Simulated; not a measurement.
How long does HSE06 take for Li65S32?

The system is a supercell of composition Li65S32. A run at the HSE06 level (97 atoms, 1×1×1 shifted k mesh) needed 35 s, on one NVIDIA GB200 GPU and 8 threads of an Arm Neoverse V2. Every run below took under a minute.

Cell: 97 atoms, edges of 11.314 Å, angles of 90°, 14.93 Å³ per atom. Single point with forces, populations and analysis of states, computed with an electronic-structure code. Settings: plane waves to 420 eV with PAW; a 1×1×1 shifted k mesh; spin-polarised; symmetry off. HSE06 took 35 s on one NVIDIA GB200 GPU and 8 threads of an Arm Neoverse V2. Result: largest force 0.019 eV/Å.

At one k point in this cell, the results of HSE06 may be off.

Starting cell: 97 atoms, edges of 11.314 Å, angles of 90°, 14.93 Å³ per atom. Its atoms' positions may differ from those above. Relaxation of the atoms, computed with an electronic-structure code. Further output: populations. Settings: plane waves to 420 eV with PAW; a 1×1×1 shifted k mesh; spin-polarised; symmetry off. PBEsol took 4.0 s on one NVIDIA GB200 GPU and 8 threads of an Arm Neoverse V2. Result: gap 0.16 eV, net moment 1.00 μB.

The HSE06 run was launched with:
    dft run in.yaml --threads 8 --pin off --max-ram 118750MiB --runs-dir r --events-out ev --progress --plain --backend cuda --devices 0, --max-vram 170GiB

Times are wall-clock times, each measured once on a host shared with other jobs, which makes it rough. Other jobs may have used the GPU too. The times of the program are those of a development build of December 2026. With spin, its times can include a search for a lower state. Gaps lie between the cell's highest filled and lowest empty level on the k mesh. The results hold for the settings shown, and need not be converged.
